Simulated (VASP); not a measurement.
# Timings for LaSn4Se5: revPBE and r²SCAN

The system is a crystal of composition LaSn4Se5. A run at the r²SCAN level (10 atoms, 4×4×4 k mesh) finished in 22 min in VASP, with 1 MPI rank on an AMD EPYC (Zen 5).

Cell: 10 atoms, space group R3m, edges of 5.386, 5.386 and 12.484 Å, angles of 77.5°, 102.5° and 120°, 30.37 Å³ per atom. Single points with forces and stress, run with VASP 6.6.1. Settings: a 4×4×4 k mesh; no spin polarisation. Each run used 1 MPI rank on an AMD EPYC (Zen 5).
- revPBE (plane waves to 500 eV with PAW (La, Se, Sn_d)): 5.0 min; no gap, pressure −3.2 GPa, largest force 0.894 eV/Å
- r²SCAN (plane waves to 550 eV with PAW (La, Se, Sn_d)): 22 min; no gap, pressure −4.9 GPa, largest force 1.096 eV/Å

No cost ratio is given, since the runs differ in settings. The forces show that the atoms are well away from equilibrium. The time of r²SCAN includes a first step with PBE, which took 5.0 min.

Each step of the r²SCAN run was launched with `mpirun -np 1 vasp_std > vasp.out`.

Times are wall-clock times, each measured once on a host shared with other jobs, which makes it rough. Results belong to these settings; their convergence is not shown here.
